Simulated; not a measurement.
# How long does CCSD(T) take for CH2BFS3?

CH2BFS3 (SMILES FBS.S=C=S) has 8 atoms, and is taken here as neutral and with spin multiplicity 1. A run at the CCSD(T)/pcseg-1 level (106 basis functions) took 41 s, on 1 thread of an Intel Xeon at 2.5 GHz (Skylake/Cascade Lake). Every run below took under five minutes.

Neighbour distances include: C–S 1.55 Å, B–S 1.79 Å, B–F 1.32 Å, S–H 1.34 Å. No bond of normal length joins CS2 and BH2SF, which come within 2.32 Å. Single points, computed with an electronic-structure code. Each one ran with 1 thread of an Intel Xeon at 2.5 GHz (Skylake/Cascade Lake).

| Method | Basis | Energy (hartree) | Correlation energy (hartree) | Wall time | Notes |
| --- | --- | --- | --- | --- | --- |
| HF | pcseg-1 (106 functions) | −1355.66266 | – | 6.0 s |  |
| revPBE0-D3(BJ)-ATM | cc-pVTZ (220 functions) | −1358.50057 | – | 29 s |  |
| ωB97X-V | cc-pVTZ (220 functions) | −1358.51273 | – | 59 s |  |
| B2PLYP | cc-pVTZ (220 functions) | −1358.27863 | – | 51 s | 18 frozen orbitals |
| MP2 | cc-pVTZ (220 functions) | −1356.95043 | −1.02978 | 34 s | 18 frozen orbitals |
| CCSD(T) | pcseg-1 (106 functions) | −1356.51484 | −0.85218 | 41 s | 18 frozen orbitals |

No ratio to HF/pcseg-1 is drawn for the higher levels, since the runs differ in settings. A busy host probably lengthened several of these runs.

Another geometry was used too. Neighbour distances include: C–S 1.55 Å, B–S 1.78 Å, B–F 1.31 Å, S–H 1.33 Å. No bond of normal length joins CS2 and BH2SF, which come within 3.32 Å. Single point, run with an electronic-structure code. Settings: aug-pcseg-1 (168 functions). RPBE-D3(BJ)-ATM took 6.6 s on 1 thread of an Intel Xeon at 2.7 GHz. Result: energy −1358.51995 hartree.

The CCSD(T)/pcseg-1 run was launched with `dft run input.yaml --threads 1 --pin off --max-ram 2610MiB --events-out events.jsonl --progress --plain --runs-dir runs`.

Each time is the wall time of a single run on a host shared with other jobs, which makes it rough. The times of the program are those of a development build of December 2026. Unless noted, its times include a search for a lower state from other starts. The results hold for the settings shown, and need not be converged.
